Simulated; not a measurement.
Li6Al4: results and run times by method

Li6Al4 has 10 atoms, and is taken here with a charge of −1 and with spin multiplicity 2. A run at the CCSD(T)/def2-SVPD level (168 basis functions) needed 2.6 min, on 4 threads of an Arm Neoverse V1, building on an earlier run. Every run below took under five minutes.

Neighbour distances: Al–Al 2.60 to 2.91 Å, Li–Al 2.61 to 2.87 Å, Li–Li 2.85 to 3.00 Å. Single points, run with an electronic-structure code. Settings: unrestricted; no search from other starts; started from an earlier run. Each run used 4 threads of an Arm Neoverse V1.

Method     Basis                       Energy (hartree)  Correlation energy (hartree)  Wall time  Notes
LDA        def2-TZVPD (274 functions)  −1010.03919       –                             6.0 s
PBE-D4     def2-TZVPD (274 functions)  −1014.35461       –                             16 s       also forces
r²SCAN-D4  def2-TZVPD (274 functions)  −1014.87024       –                             73 s
PBE0-D4    def2-TZVPD (274 functions)  −1014.44908       –                             83 s
B2PLYP     def2-TZVPD (274 functions)  −1014.46098       –                             41 s       20 frozen orbitals
MP2        def2-TZVPD (274 functions)  −1013.02503       −0.62040                      27 s       20 frozen orbitals
CCSD(T)    def2-SVPD (168 functions)   −1012.51443       −0.47578                      2.6 min    20 frozen orbitals

No ratio to PBE-D4/def2-TZVPD is drawn for the higher levels, since the runs differ in settings. ⟨S²⟩ of the unrestricted determinant reaches 2.18, against 0.75 for a pure spin state. The T1 diagnostic reaches 0.077, so coupled cluster is less dependable here than usual.

The CCSD(T)/def2-SVPD run was launched with:
    dft run in.yaml --threads 4 --pin off --events-out ev --progress --plain --max-ram 4787MiB

Each time is the wall time of a single run on a shared host, where other jobs can slow it. The times of the program are those of a development build of December 2026. Results belong to these settings; their convergence is not shown here.
